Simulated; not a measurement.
# What LDA and CCSD(T) cost for C3H7BrSiZn

C3H7BrSiZn has 13 atoms, and is taken here as neutral and with spin multiplicity 1. A run at the CCSD(T)/def2-TZVPP level (345 basis functions) took 23 s, on one NVIDIA H100 GPU and 2 threads of an AMD EPYC 7R13 (Zen 3).

Neighbour distances include: C–Br 1.98 Å, Zn–C 2.02 to 2.35 Å, Si–C 1.85 Å, C–C 1.54 Å. Single points, computed with an electronic-structure code. Each run used one NVIDIA H100 GPU and 2 threads of an AMD EPYC 7R13 (Zen 3).

| Method | Basis | Energy (hartree) | Correlation energy (hartree) | HOMO–LUMO gap (eV) | Dipole (D) | Wall time | Notes |
| --- | --- | --- | --- | --- | --- | --- | --- |
| LDA | def2-TZVPP (345 functions) | −4752.83496 | – | 2.00 | – | 3.5 s |  |
| revPBE-D4 | def2-TZVPP (345 functions) | −4761.15726 | – | 2.02 | – | 3.1 s |  |
| B97M-V | def2-TZVPP (345 functions) | −4760.66731 | – | 2.18 | – | 5.0 s |  |
| r²SCAN-D4 | def2-TZVPP (345 functions) | −4761.43006 | – | 2.30 | 2.56 | 4.7 s | also forces |
| HSE06-D4 | def2-TZVPP (345 functions) | −4760.73850 | – | 2.97 | – | 7.5 s |  |
| PBE0-D4 | def2-TZVPP (345 functions) | −4760.74991 | – | 3.72 | – | 4.0 s |  |
| r²SCANh-D4 | def2-TZVPP (345 functions) | −4761.40630 | – | 2.95 | – | 5.5 s |  |
| B2PLYP | def2-TZVPP (345 functions) | −4760.65563 | – | – | – | 4.8 s | 26 frozen orbitals |
| MP2 | def2-QZVPP (640 functions) | −4758.72078 | −1.82966 | – | – | 13 s | 26 frozen orbitals |
| RPA@PBE | def2-TZVPP (345 functions) | −4758.83272 | −2.15015 | – | – | 7.5 s | 26 frozen orbitals |
| CCSD(T) | def2-TZVPP (345 functions) | −4758.27374 | −1.48715 | – | – | 23 s | 26 frozen orbitals |

No ratio to LDA/def2-TZVPP is drawn for the higher levels, because of different settings or a GPU on a shared host.

The CCSD(T)/def2-TZVPP run was launched with `dft run in.yaml --threads 2 --pin off --events-out ev --progress --plain --max-ram 22528MiB --backend cuda --devices 0, --max-vram 18GiB`.

Times are wall-clock times, each measured once on a host shared with other jobs, which makes it rough. Other jobs may have used the GPU too. The program was a development build of December 2026, and later builds may differ in speed. Unless noted, its times include a search for a lower state from other starts. The results hold for the settings shown, and need not be converged.
